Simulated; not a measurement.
# What BLYP and CCSD(T) cost for C2H3F3Ge

C2H3F3Ge (SMILES C=[CH][Ge]([F])([F])[F]) has 9 atoms, and is taken here as neutral and with spin multiplicity 1. A run at the CCSD(T)/def2-TZVPP level (245 basis functions) needed 3.0 min, on 4 threads of an Intel Xeon Platinum 8488C (Sapphire Rapids). Every run below took under five minutes.

Neighbour distances: Ge–F 1.71 Å, Ge–C 1.90 Å, C–C 1.33 Å, C–H 1.08 to 1.09 Å. Single points, run with an electronic-structure code. Hardware for each run: 4 threads of an Intel Xeon Platinum 8488C (Sapphire Rapids).

| Method | Basis | Energy (hartree) | Correlation energy (hartree) | HOMO–LUMO gap (eV) | Dipole (D) | Wall time | Notes |
| --- | --- | --- | --- | --- | --- | --- | --- |
| BLYP-D4 | def2-TZVPP (245 functions) | −2454.83704 | – | 5.55 | – | 1.4 s |  |
| revPBE-D4 | def2-TZVPP (245 functions) | −2454.54851 | – | 5.62 | – | 1.4 s |  |
| B97M-V | def2-TZVPP (245 functions) | −2454.32819 | – | 6.07 | – | 4.9 s |  |
| r²SCAN-D4 | def2-TZVPP (245 functions) | −2454.64688 | – | 6.03 | 3.85 | 3.0 s | also forces |
| HSE06-D4 | def2-TZVPP (245 functions) | −2454.16565 | – | 7.00 | – | 2.9 s |  |
| LC-ωPBE | def2-TZVPP (245 functions) | −2454.33043 | – | 12.96 | – | 2.6 s |  |
| PBE0-D4 | def2-TZVPP (245 functions) | −2454.18164 | – | 7.79 | – | 2.2 s |  |
| PBE-QIDH | def2-TZVPP (245 functions) | −2453.80802 | – | – | – | 4.1 s | 14 frozen orbitals |
| MP2 | def2-QZVPP (464 functions) | −2453.17402 | −1.66668 | – | – | 20 s | 14 frozen orbitals |
| RPA@PBE | def2-TZVPP (245 functions) | −2453.34731 | −1.99201 | – | – | 3.9 s | 14 frozen orbitals |
| CCSD(T) | def2-TZVPP (245 functions) | −2452.81510 | −1.36802 | – | – | 3.0 min | 14 frozen orbitals |

At the same numerical settings on the same kind of machine, PBE-QIDH/def2-TZVPP took about 3.0 times as long as BLYP-D4/def2-TZVPP, RPA@PBE/def2-TZVPP about 2.9 times and CCSD(T)/def2-TZVPP about 130 times. No ratio to BLYP-D4/def2-TZVPP is drawn for r²SCAN-D4/def2-TZVPP or MP2/def2-QZVPP, since the runs differ in settings.

The CCSD(T)/def2-TZVPP run was launched with `dft run in.yaml --threads 4 --pin off --events-out ev --progress --plain --max-ram 10444MiB`.

Each time is the wall time of a single run on a host shared with other jobs, which makes it rough. The program was a development build of December 2026, and later builds may differ in speed. Unless noted, its times include a search for a lower state from other starts. Results belong to these settings; their convergence is not shown here.
